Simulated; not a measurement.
# GeSi2H3F at 2 levels of theory: results, times and hardware

GeSi2H3F (SMILES F[SiH2][Si]#[GeH]) has 7 atoms, and is taken here as neutral and with spin multiplicity 1. A run at the r²SCAN-D4/def2-SVP level (97 basis functions) took 1.9 s, on 1 thread of an Intel Xeon Platinum 8488C (Sapphire Rapids).

Neighbour distances include: Ge–Si 2.25 Å, Si–Si 2.29 Å, Si–F 1.63 Å, Ge–H 1.61 Å. Single points, run with an electronic-structure code. Hardware for each run: 1 thread of an Intel Xeon Platinum 8488C (Sapphire Rapids).

| Method | Basis | Energy (hartree) | HOMO–LUMO gap (eV) | Wall time | Notes |
| --- | --- | --- | --- | --- | --- |
| r²SCAN-D4 | def2-SVP (97 functions) | −2756.96754 | 1.16 | 1.9 s | no search from other starts |
| HF | STO-3G (44 functions) | −2722.58670 | – | 0.34 s |  |

No cost ratio is given, since the runs differ in settings.

The r²SCAN-D4/def2-SVP run was launched with `dft run input.yaml --threads 1 --pin off --max-ram 2610MiB --events-out events.jsonl --progress --plain --runs-dir runs`.

Each time is the wall time of a single run on a host shared with other jobs, which makes it rough. The program was a development build of December 2026, and later builds may differ in speed. Unless noted, its times include a search for a lower state from other starts. The results hold for the settings shown, and need not be converged.
